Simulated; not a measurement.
# What HF and r²SCAN cost for CH6Ge2Si

CH6Ge2Si has 10 atoms, and is taken here as neutral and with spin multiplicity 1. A run at the r²SCAN-D4/def2-SVP level (126 basis functions) took 3.3 s, on 2 threads of an Arm Neoverse V1.

Neighbour distances include: Ge–Si 2.38 to 2.39 Å, Ge–C 2.05 Å, Ge–H 1.63 to 1.88 Å, Si–H 1.48 Å. Single points, computed with an electronic-structure code. Hardware for each run: 2 threads of an Arm Neoverse V1.
- r²SCAN-D4 (def2-SVP, 126 functions; no search from other starts): 3.3 s; energy −4484.42994 hartree
- HF (STO-3G, 56 functions): 0.40 s; energy −4429.85077 hartree

No ratio is drawn from the two times, since the runs differ in settings.

The r²SCAN-D4/def2-SVP run was launched with `dft run input.yaml --threads 2 --pin off --max-ram 4350MiB --events-out events.jsonl --progress --plain --runs-dir runs`.

Times are wall-clock times, each measured once on a host shared with other jobs, which makes it rough. The times of the program are those of a development build of December 2026. Unless noted, its times include a search for a lower state from other starts. Results belong to these settings; their convergence is not shown here.
